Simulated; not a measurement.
# CH5O at 11 levels of theory: results, times and hardware

CH5O (SMILES C.[OH-]) has 7 atoms, and is taken here with a charge of −1 and with spin multiplicity 1. A run at the CCSD(T)/def2-TZVPPD level (162 basis functions) finished in 7.0 s, on 2 threads of an Intel Xeon 6975P-C (Granite Rapids).

Neighbour distances: O–H 0.96 Å, C–H 1.09 to 1.12 Å. No bond of normal length joins HO and CH4, which come within 1.94 Å. Single points, run with an electronic-structure code. Hardware for each run: 2 threads of an Intel Xeon 6975P-C (Granite Rapids).

| Method | Basis | Energy (hartree) | Correlation energy (hartree) | HOMO–LUMO gap (eV) | Wall time | Notes |
| --- | --- | --- | --- | --- | --- | --- |
| BLYP-D4 | def2-TZVPPD (162 functions) | −116.34519 | – | – | 0.65 s |  |
| PBE-D4 | def2-TZVPPD (162 functions) | −116.23503 | – | – | 0.60 s |  |
| B97M-V | def2-TZVPPD (162 functions) | −116.34617 | – | – | 1.8 s |  |
| r²SCAN-D4 | def2-TZVPPD (162 functions) | −116.30409 | – | – | 0.90 s |  |
| HF | STO-3G (15 functions) | −113.80829 | – | – | 0.05 s |  |
| B3LYP-D4 | def2-TZVPPD (162 functions) | −116.39049 | – | – | 0.70 s |  |
| HSE06-D4 | def2-TZVPPD (162 functions) | −116.22836 | – | – | 0.75 s |  |
| PBE0-D4 | def2-TZVPPD (162 functions) | −116.23516 | – | 3.88 | 0.65 s |  |
| B2PLYP | def2-TZVPPD (162 functions) | −116.28384 | – | – | 1.2 s | 2 frozen orbitals |
| MP2 | def2-QZVPPD (294 functions) | −116.15715 | −0.51746 | – | 3.5 s | 2 frozen orbitals |
| CCSD(T) | def2-TZVPPD (162 functions) | −116.15544 | −0.52073 | – | 7.0 s | 2 frozen orbitals |

On like hardware and at like settings, B2PLYP/def2-TZVPPD took about 0.67 times as long as B97M-V/def2-TZVPPD, and CCSD(T)/def2-TZVPPD about 3.9 times. A ratio under one can come from fewer iterations or a quieter host. No ratio to B97M-V/def2-TZVPPD is drawn for the other higher levels, because of different settings or a very short run. The highest filled level lies above zero in at least one run, where the extra charge is then held only by the finite basis.

The CCSD(T)/def2-TZVPPD run was launched with `dft run in.yaml --threads 2 --pin off --events-out ev --progress --plain --max-ram 5222MiB`.

Each time is the wall time of a single run on a host shared with other jobs, which makes it rough. The program was a development build of December 2026, and later builds may differ in speed. Unless noted, its times include a search for a lower state from other starts. Results belong to these settings; their convergence is not shown here.
